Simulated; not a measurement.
# CuSiSbHO: results and run times by method

CuSiSbHO (SMILES O[Si-]=[Sb][Cu]) has 5 atoms, and is taken here with a charge of −1 and with spin multiplicity 1. A run at the r²SCAN-D4/def2-SVPD level (121 basis functions) finished in 3.6 s, on 2 threads of an Intel Xeon Platinum 8488C (Sapphire Rapids). Every run below took under ten seconds.

Neighbour distances: Cu–Sb 2.26 Å, Si–Sb 2.60 Å, Si–O 1.59 Å, O–H 0.96 Å. Single points, computed with an electronic-structure code. Each one ran with 2 threads of an Intel Xeon Platinum 8488C (Sapphire Rapids).

| Method | Basis | Energy (hartree) | HOMO–LUMO gap (eV) | Wall time | Notes |
| --- | --- | --- | --- | --- | --- |
| r²SCAN-D4 | def2-SVPD (121 functions) | −2245.77713 | 0.47 | 3.6 s | no search from other starts; core potential |
| HF | STO-3G (60 functions) | −8231.64304 | – | 9.6 s |  |

No cost ratio is given, since the runs differ in settings. The highest filled level lies above zero in at least one run, where the extra charge is then held only by the finite basis.

The r²SCAN-D4/def2-SVPD run was launched with `dft run input.yaml --threads 2 --pin off --max-ram 4350MiB --events-out events.jsonl --progress --plain --runs-dir runs`.

Each time is the wall time of a single run on a shared host, where other jobs can slow it. The times of the program are those of a development build of December 2026. Unless noted, its times include a search for a lower state from other starts. Results belong to these settings; their convergence is not shown here.
